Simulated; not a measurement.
# Timings for C3H9FN2Si: r²SCAN and PBE0

C3H9FN2Si (SMILES CC(F)=C(N)N[SiH3]) has 16 atoms, and is taken here as neutral and with spin multiplicity 1. A geometry optimisation at the PBE0-D4/6-31G level (85 basis functions) finished in 98 s, on 1 thread of an Arm Neoverse V2.

Neighbour distances at the start include: Si–N 1.70 Å, C–F 1.34 Å, C–N 1.31 to 1.42 Å, C–C 1.40 to 1.43 Å. Geometry optimisations, computed with an electronic-structure code.

| Method | Basis | Energy (hartree) | Dipole (D) | Wall time | Hardware |
| --- | --- | --- | --- | --- | --- |
| r²SCAN-D4 | STO-3G (48 functions) | −610.73095 | 0.73 | 3.4 min | 1 thread, Arm Neoverse V1 |
| PBE0-D4 | 6-31G (85 functions) | −617.94823 | 2.59 | 98 s | 1 thread, Arm Neoverse V2 |

No ratio is drawn from the two times, since the runs differ in hardware and settings.

The PBE0-D4/6-31G run was launched with `dft run input.yaml --threads 1 --pin off --max-ram 2048MiB --backend cpu --events-out ev --progress --plain --runs-dir out`.

Each time is the wall time of a single run on a shared host, where other jobs can slow it. The times of the program are those of a development build of December 2026. Unless noted, its times include a search for a lower state from other starts. The results hold for the settings shown, and need not be converged.
